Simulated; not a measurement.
# Timings for W25Se48: PBE, HSE06 and more

The system is a supercell of composition W25Se48 with a charge of +2 per cell. A run at the HSE06 level (73 atoms, 1×1×1 shifted k mesh) took 2.9 min, on one NVIDIA H100 GPU and 4 threads of an AMD EPYC 7R13 (Zen 3), building on an earlier run.

Cell: 73 atoms, edges of 11.258, 11.258 and 12.826 Å, angles of 90°, 90° and 120°, 19.29 Å³ per atom. Single points with forces, computed with an electronic-structure code. Settings: no spin polarisation. Each one ran with one NVIDIA H100 GPU and 4 threads of an AMD EPYC 7R13 (Zen 3).
- PBE (plane waves to 420 eV with PAW (an earlier set); 2×2×2 shifted mesh; started from an earlier run; also populations and analysis of states): 29 s; no gap, largest force 0.093 eV/Å
- r²SCAN (plane waves to 500 eV with PAW (an earlier set); 2×2×2 shifted mesh): 13 s; gap 0.18 eV, largest force 0.380 eV/Å
- HSE06 (plane waves to 420 eV with PAW (an earlier set); 1×1×1 shifted mesh; started from an earlier run; also populations and analysis of states): 2.9 min; gap 0.98 eV, largest force 0.583 eV/Å

No ratio to PBE is drawn for r²SCAN or HSE06, since the runs differ in settings.

Each time is the wall time of a single run on a host shared with other jobs, which makes it rough. Other jobs may have used the GPU too. The program was a development build of December 2026, and later builds may differ in speed. Gaps lie between the cell's highest filled and lowest empty level on the k mesh. Results belong to these settings; their convergence is not shown here.
